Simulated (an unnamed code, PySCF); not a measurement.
# What r²SCAN cost for C3H4N2OS

C3H4N2OS (SMILES CSc1ncno1) has 11 atoms, and is taken here as neutral and with spin multiplicity 1. An NMR calculation at the mPW1PW91/def2-SVPD level (182 basis functions) finished in PySCF.

Neighbour distances include: C–S 1.71 to 1.82 Å, N–O 1.37 Å, C–O 1.34 Å, C–N 1.30 to 1.35 Å. Single points, run with the unnamed code. Each run used 2 threads of an Intel Xeon at 2.7 GHz.
- r²SCAN-D4 (def2-SVP, 122 functions; no search from other starts): 2.4 s; energy −699.05628 hartree
- HF (STO-3G, 43 functions): 0.39 s; energy −689.02248 hartree

No cost ratio is given, since the runs differ in settings.

Another geometry was used too. Neighbour distances include: C–S 1.71 to 1.82 Å, N–O 1.37 Å, C–O 1.34 Å, C–N 1.30 to 1.36 Å. NMR calculation, computed with PySCF 2.14.0 (with in-house routines). Settings: def2-SVPD (182 functions); density fitting; continuum solvent, chloroform. Result: mean C shielding 74.5 ppm, mean H shielding 27.63 ppm, HOMO–LUMO gap 6.35 eV.

The r²SCAN-D4/def2-SVP run was launched with `dft run input.yaml --threads 2 --pin off --max-ram 4350MiB --events-out events.jsonl --progress --plain --runs-dir runs`.

Times are wall-clock times, each measured once on a host shared with other jobs, which makes it rough. The unnamed code was a development build of December 2026, and later builds may differ in speed. Unless noted, its times include a search for a lower state from other starts. The results hold for the settings shown, and need not be converged.
